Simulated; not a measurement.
# C3H11BGe at 4 levels of theory: results, times and hardware

C3H11BGe (SMILES B[CH]([GeH3])CC) has 16 atoms, and is taken here as neutral and with spin multiplicity 1. A run at the CCSD(T)/def2-SVP level (143 basis functions) needed 15 s, on 2 threads of an Intel Xeon 6975P-C (Granite Rapids).

Neighbour distances include: Ge–C 2.02 Å, C–C 1.53 Å, B–C 1.53 Å, Ge–H 1.54 Å. Single points, run with an electronic-structure code. Hardware for each run: 2 threads of an Intel Xeon 6975P-C (Granite Rapids).
- MP2 (def2-TZVPP, 326 functions; 13 frozen orbitals): 8.7 s; energy −2220.98885 hartree, correlation energy −0.90251 hartree
- CCSD(T) (def2-SVP, 143 functions; 13 frozen orbitals): 15 s; energy −2220.51779 hartree, correlation energy −0.84999 hartree

No cost ratio is given, since the runs differ in settings.

Neighbour distances at the start include: Ge–C 1.92 Å, C–C 1.49 to 1.60 Å, B–C 1.61 Å, Ge–H 1.53 to 1.58 Å. Geometry optimisation, computed with an electronic-structure code. Settings: def2-SVP (143 functions). B3LYP-D4 took 1.8 min on 2 threads of an Arm Neoverse V1. Result: energy −2222.47189 hartree, dipole 1.10 D.

Another geometry was used too. Neighbour distances include: Ge–C 2.01 Å, C–C 1.52 to 1.53 Å, B–C 1.55 Å, Ge–H 1.50 Å. Single point, run with an electronic-structure code. Settings: def2-SVP (143 functions); no search from other starts. r²SCAN-D4 took 1.6 s on 2 threads of an Intel Xeon 6975P-C (Granite Rapids). Result: energy −2222.28730 hartree, HOMO–LUMO gap 5.32 eV.

The CCSD(T)/def2-SVP run was launched with `dft run input.yaml --threads 2 --pin off --max-ram 5220MiB --events-out events.jsonl --progress --plain --runs-dir runs`.

Each time is the wall time of a single run on a shared host, where other jobs can slow it. The program was a development build of December 2026, and later builds may differ in speed. Unless noted, its times include a search for a lower state from other starts. The results hold for the settings shown, and need not be converged.
